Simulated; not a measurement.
# Timings for Cu3O2: PBE, CCSD(T) and more

Cu3O2 has 5 atoms, and is taken here as neutral and with spin multiplicity 2. A run at the CCSD(T)/def2-SVP level (121 basis functions) took 21 s, on 4 threads of an AMD EPYC 9R45 (Zen 5), building on an earlier run. Every run below took under a minute.

Neighbour distances: Cu–Cu 2.40 Å, Cu–O 1.97 Å. Single points, run with an electronic-structure code. Settings: unrestricted; no search from other starts; started from an earlier run. Hardware for each run: 4 threads of an AMD EPYC 9R45 (Zen 5).

| Method | Basis | Energy (hartree) | Correlation energy (hartree) | Wall time | Notes |
| --- | --- | --- | --- | --- | --- |
| PBE-D4 | def2-TZVP (197 functions) | −5071.21609 | – | 2.0 s | also forces |
| r²SCAN-D4 | def2-TZVP (197 functions) | −5071.97512 | – | 4.0 s |  |
| B3LYP-D4 | def2-TZVP (197 functions) | −5072.21006 | – | 3.0 s |  |
| HSE06-D4 | def2-TZVP (197 functions) | −5071.14711 | – | 3.1 s |  |
| PBE0-D4 | def2-TZVP (197 functions) | −5071.16181 | – | 3.4 s |  |
| PBE-QIDH | def2-TZVP (197 functions) | −5070.27421 | – | 6.0 s | 29 frozen orbitals |
| MP2 | def2-TZVP (197 functions) | −5068.28847 | −1.78703 | 6.5 s | 29 frozen orbitals |
| CCSD(T) | def2-SVP (121 functions) | −5066.91941 | −1.29142 | 21 s | 29 frozen orbitals |

No ratio to PBE-D4/def2-TZVP is drawn for the higher levels, since the runs differ in settings. ⟨S²⟩ of the unrestricted determinant reaches 0.91, against 0.75 for a pure spin state. The T1 diagnostic reaches 0.054, so coupled cluster is less dependable here than usual.

The CCSD(T)/def2-SVP run was launched with `dft run in.yaml --threads 4 --pin off --events-out ev --progress --plain --max-ram 4787MiB`.

Each time is the wall time of a single run on a shared host, where other jobs can slow it. The program was a development build of December 2026, and later builds may differ in speed. The results hold for the settings shown, and need not be converged.
